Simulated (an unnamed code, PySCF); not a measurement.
# The cost of calculations on C3H6BN

C3H6BN (SMILES CBCC#N) has 11 atoms, and is taken here as neutral and with spin multiplicity 1. A run at the CCSD(T)/def2-SVP level (100 basis functions) needed 9.6 s in the unnamed code, on 2 threads of an Intel Xeon at 2.7 GHz.

Neighbour distances include: C–N 1.16 Å, C–C 1.46 Å, B–C 1.56 to 1.59 Å, C–H 1.10 to 1.11 Å. Single points, run with the unnamed code. Each one ran with 2 threads of an Intel Xeon at 2.7 GHz.

| Method | Basis | Energy (hartree) | Correlation energy (hartree) | Wall time | Notes |
| --- | --- | --- | --- | --- | --- |
| MP2 | def2-TZVPP (239 functions) | −197.07927 | −0.78083 | 7.2 s | 5 frozen orbitals |
| CCSD(T) | def2-SVP (100 functions) | −196.78972 | −0.71163 | 9.6 s | 5 frozen orbitals |

No ratio is drawn from the two times, since the runs differ in settings.

Another geometry was used too. Neighbour distances include: C–N 1.14 Å, C–C 1.44 Å, B–C 1.56 to 1.59 Å, C–H 1.09 Å. NMR calculation with field gradients, computed with PySCF 2.14.0 (with in-house routines). Settings: pcSseg-1 (115 functions); density fitting; PBE0. Result: mean C shielding 137.3 ppm, mean H shielding 28.93 ppm, HOMO–LUMO gap 7.31 eV.

Neighbour distances include: C–N 1.14 Å, C–C 1.44 Å, B–C 1.56 to 1.59 Å, C–H 1.09 Å. Single point, computed with the unnamed code. Settings: def2-SVP (100 functions); no search from other starts. r²SCAN-D4 took 1.7 s on 2 threads of an Intel Xeon at 2.7 GHz. Result: energy −197.23325 hartree.

The CCSD(T)/def2-SVP run was launched with `dft run input.yaml --threads 2 --pin off --max-ram 4350MiB --events-out events.jsonl --progress --plain --runs-dir runs`.

Each time is the wall time of a single run on a shared host, where other jobs can slow it. The unnamed code was a development build of December 2026, and later builds may differ in speed. Unless noted, its times include a search for a lower state from other starts. Results belong to these settings; their convergence is not shown here.
